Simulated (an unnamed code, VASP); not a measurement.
# The cost of calculations on Cd27S26Cl

The system is a supercell of composition Cd27S26Cl with a charge of +1 per cell. A run at the r²SCAN level (54 atoms, 2×2×2 k mesh) needed 2.3 h in VASP, with 1 MPI rank on an AMD EPYC (Zen 5).

Cell: 54 atoms, edges of 12.374 Å, angles of 60°, 24.81 Å³ per atom. Single points with forces, stress and field gradients, computed with VASP 6.6.1. Settings: plane waves to 440 eV with PAW (Cd, Cl, S); a 2×2×2 k mesh; no spin polarisation.

| Method | Largest force (eV/Å) | Wall time | Hardware |
| --- | --- | --- | --- |
| r²SCAN | 0.018 | 2.3 h | 1 MPI rank, AMD EPYC (Zen 5) |
| r²SCAN | 0.018 | 24 min | 1 × NVIDIA H100 + 4 MPI ranks, AMD EPYC 7R13 (Zen 3) |

No cost ratio is given, since the runs differ in hardware and settings. The times of r²SCAN (CPU) and r²SCAN (GPU) include a first step with PBE, which took 36 min and 12 min. A busy host probably lengthened the run of r²SCAN (GPU).

Starting cell: 54 atoms, edges of 12.374 Å, angles of 60°, 24.81 Å³ per atom. Its atoms' positions may differ from those above. Relaxation of the atoms, run with the unnamed code. Further output: populations, fields on a grid and field gradients. Settings: plane waves to 420 eV with PAW; a 2×2×2 k mesh; no spin polarisation; PBE on 4 threads of an Arm Neoverse V2. Result: gap 1.14 eV.

Each step of the r²SCAN (CPU) run was launched with `mpirun -np 1 vasp_std > vasp.out`.

Times are wall-clock times, each measured once on a host shared with other jobs, which makes it rough. Other jobs may have used the GPU too. Gaps lie between the cell's highest filled and lowest empty level on the k mesh. The results hold for the settings shown, and need not be converged.
